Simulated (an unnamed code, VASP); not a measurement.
# GeBr2 at 2 levels of theory: results, times and hardware

The system is a crystal of composition GeBr2. A run at the r²SCAN level (3 atoms, 8×8×4 k mesh) finished in 4.0 min in VASP, with 1 MPI rank on an Intel Xeon.

Cell: 3 atoms, space group P-6m2, edges of 3.834, 3.834 and 6.211 Å, angles of 90°, 90° and 60°, 26.36 Å³ per atom. Single point with forces and stress, run with VASP 6.6.1. Settings: plane waves to 550 eV with PAW (Br, Ge_d); an 8×8×4 k mesh; no spin polarisation. r²SCAN took 4.0 min with 1 MPI rank on an Intel Xeon. Result: gap 2.25 eV, pressure 10.3 GPa, largest force 1.188 eV/Å.

The forces show that the atoms are well away from equilibrium. The time of r²SCAN includes a first step with PBE, which took 59 s.

Another cell: 3 atoms, space group P-6m2, edges of 3.754, 3.754 and 6.081 Å, angles of 90°, 90° and 60°, 24.74 Å³ per atom. Single point with forces and stress, run with the unnamed code. Settings: plane waves to 420 eV with PAW; a 6×6×3 k mesh; no spin polarisation; PBE. Result: gap 1.75 eV, pressure 16.4 GPa, largest force 1.723 eV/Å.

The forces show that the atoms are well away from equilibrium.

Each step of the r²SCAN run was launched with `mpirun -np 1 vasp_std > vasp.out`.

Each time is the wall time of a single run on a host shared with other jobs, which makes it rough. Gaps are read on the k mesh, which can miss the band edges. The results hold for the settings shown, and need not be converged.
